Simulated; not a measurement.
# C5H9ClO at 3 levels of theory: results, times and hardware

C5H9ClO (SMILES CC(=O)CC(C)Cl) has 16 atoms, and is taken here as neutral and with spin multiplicity 1. A run at the CCSD(T)/def2-SVP level (147 basis functions) finished in 34 s, on 4 threads of an Arm Neoverse V2.

Neighbour distances: C–Cl 1.83 Å, C–O 1.21 Å, C–C 1.52 to 1.53 Å, C–H 1.10 Å. Single points, computed with an electronic-structure code. Each run used 4 threads of an Arm Neoverse V2.
- MP2 (def2-TZVPP, 354 functions; 11 frozen orbitals): 10 s; energy −730.33758 hartree, correlation energy −1.26868 hartree
- CCSD(T) (def2-SVP, 147 functions; 11 frozen orbitals): 34 s; energy −729.72403 hartree, correlation energy −1.11820 hartree

No ratio is drawn from the two times, since the runs differ in settings.

Another geometry was used too. Neighbour distances: C–Cl 1.80 Å, C–O 1.20 Å, C–C 1.50 to 1.53 Å, C–H 1.09 Å. Single point, computed with an electronic-structure code. Settings: def2-SVP (147 functions); no search from other starts. r²SCAN-D4 took 1.7 s on 4 threads of an Arm Neoverse V2. Result: energy −730.85025 hartree.

The CCSD(T)/def2-SVP run was launched with `dft run input.yaml --threads 4 --pin off --max-ram 7830MiB --events-out events.jsonl --progress --plain --runs-dir runs`.

Each time is the wall time of a single run on a shared host, where other jobs can slow it. The program was a development build of December 2026, and later builds may differ in speed. Unless noted, its times include a search for a lower state from other starts. The results hold for the settings shown, and need not be converged.
